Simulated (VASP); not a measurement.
# How long does r²SCAN take for S?

The system is a crystal of composition S. A relaxation of cell and atoms at the r²SCAN level (1 atom, 17×17×17 k mesh) finished in 92 s in VASP, with 1 MPI rank on an Intel Xeon. Every run below took under five minutes.

Starting cell: 1 atom, space group Pm-3m, edges of 2.730 Å, angles of 90°, 20.35 Å³ per atom. Relaxations of cell and atoms, run with VASP 6.6.1. Settings: no spin polarisation.
- PBE (plane waves to 600 eV with PAW (S); 17×17×17 mesh): 24 s with 1 MPI rank on an Intel Xeon Platinum 8375C (Ice Lake); relaxed volume 17.18 Å³/atom, no gap
- PBEsol (plane waves to 600 eV with PAW (S); 15×15×15 mesh): 51 s with 1 MPI rank on an AMD EPYC 7R43 (Zen 3); relaxed volume 16.35 Å³/atom, no gap
- r²SCAN (plane waves to 550 eV with PAW (S); 17×17×17 mesh): 92 s with 1 MPI rank on an Intel Xeon; relaxed volume 16.96 Å³/atom, no gap

No ratio to PBE is drawn for r²SCAN, since the runs differ in hardware and settings. The time of r²SCAN includes a first relaxation with PBE, which took 14 s. A busy host probably lengthened the run of PBEsol.

Each step of the r²SCAN run was launched with `mpirun -np 1 vasp_std > vasp.out`.

Each time is the wall time of a single run on a host shared with other jobs, which makes it rough. The results hold for the settings shown, and need not be converged.
